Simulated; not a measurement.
Si16C15Te: results and run times by method

The system is a supercell of composition Si16C15Te. A run at the HSE06 level (32 atoms, 1×1×1 shifted k mesh) needed 28 s, on 8 threads of an Arm Neoverse V2, building on an earlier run. Every run below took under a minute.

Cell: 32 atoms, edges of 7.586 Å, angles of 109.5°, 10.50 Å³ per atom. Single points with forces, computed with an electronic-structure code. Settings: a 1×1×1 shifted k mesh; spin-polarised; total moment held. Each run used 8 threads of an Arm Neoverse V2.

Method  Basis                         Gap (eV)  Largest force (eV/Å)  Net moment (μB)  Wall time  Notes
PBE     PAW (an earlier set), 550 eV  0.84      0.008                 2.00             4.1 s
r²SCAN  PAW (an earlier set), 500 eV  1.27      0.187                 2.00             7.1 s
HSE06   PAW (an earlier set), 420 eV  –         0.133                 –                28 s       started from an earlier run; also populations, field gradients and analysis of states

No ratio to PBE is drawn for r²SCAN or HSE06, since the runs differ in settings. At one k point in this cell, the results of HSE06 may be off.

The HSE06 run was launched with:
    dft run input.yaml --threads 8 --pin off --max-ram 18841MiB --backend cpu --events-out ev --progress --plain --runs-dir out

Each time is the wall time of a single run on a shared host, where other jobs can slow it. The times of the program are those of a development build of December 2026. With spin, its times can include a search for a lower state. Gaps lie between the cell's highest filled and lowest empty level on the k mesh. The 1×1×1 mesh is coarse, and a denser one would cost more. The results hold for the settings shown, and need not be converged.
